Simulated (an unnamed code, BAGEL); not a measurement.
# Timings for C3HFO: HF, CCSD(T) and more

C3HFO (SMILES O=c1cc1F) has 6 atoms, and is taken here as neutral and with spin multiplicity 1. A run at the CCSD(T)/def2-TZVP level (161 basis functions) took 8.7 s in the unnamed code, on 2 threads of an Intel Xeon 6975P-C (Granite Rapids). Every run below took under ten seconds.

Neighbour distances: C–F 1.32 Å, C–O 1.19 Å, C–C 1.34 to 1.45 Å, C–H 1.07 Å. Single points, computed with BAGEL 1.2.2. Settings: cc-pVDZ (75 functions); density fitting with qzvpp-jkfit. Each one ran with 1 thread of an Arm Neoverse V2.
- HF: 0.90 s; energy −288.39532 hartree, HOMO–LUMO gap 14.68 eV, dipole 3.67 D
- B3LYP: 4.5 s; energy −289.89076 hartree, HOMO–LUMO gap 6.17 eV, dipole 3.09 D
- PBE0: 4.2 s; energy −289.59026 hartree, HOMO–LUMO gap 6.69 eV, dipole 3.14 D

No ratio to HF is drawn for B3LYP or PBE0, because of a very short run.

Another geometry was used too. Neighbour distances: C–F 1.33 Å, C–O 1.21 Å, C–C 1.35 to 1.48 Å, C–H 1.10 Å. Single point, computed with the unnamed code. Settings: def2-TZVP (161 functions). CCSD(T) (5 frozen orbitals) took 8.7 s on 2 threads of an Intel Xeon 6975P-C (Granite Rapids). Result: energy −289.46118 hartree, correlation energy −0.97159 hartree.

The CCSD(T)/def2-TZVP run was launched with `dft run input.yaml --threads 2 --pin off --max-ram 4350MiB --events-out events.jsonl --progress --plain --runs-dir runs`.

Times are wall-clock times, each measured once on a shared host, where other jobs can slow it. The times of the unnamed code are those of a development build of December 2026. Unless noted, its times include a search for a lower state from other starts. The results hold for the settings shown, and need not be converged.
